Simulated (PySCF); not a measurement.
# What HCTH407 and CAM-B3LYP cost for GeSi5H12O

GeSi5H12O (SMILES [SiH3]O[SiH]1[SiH2][GeH2][SiH]1[SiH3]) has 19 atoms, and is taken here as neutral and with spin multiplicity 1. An NMR calculation at the CAM-B3LYP/6-31G* level (160 basis functions) took 1.8 min in PySCF, on 1 thread of an Arm Neoverse N1. Every run below took under five minutes.

Neighbour distances include: Ge–Si 2.38 to 2.41 Å, Si–Si 2.32 to 2.37 Å, Si–O 1.61 to 1.64 Å, Ge–H 1.52 to 1.53 Å. NMR calculations, run with PySCF 2.14.0 (with in-house routines). Settings: density fitting. Hardware for each run: 1 thread of an Arm Neoverse N1.
- HCTH407 (cc-pVDZ, 191 functions): 98 s; mean H shielding 27.07 ppm, HOMO–LUMO gap 3.87 eV
- CAM-B3LYP (6-31G*, 160 functions; also field gradients and fields on a grid): 1.8 min; mean H shielding 27.85 ppm, HOMO–LUMO gap 7.81 eV

No cost ratio is given, since the runs differ in settings.

Times are wall-clock times, each measured once on a host shared with other jobs, which makes it rough. The results hold for the settings shown, and need not be converged.
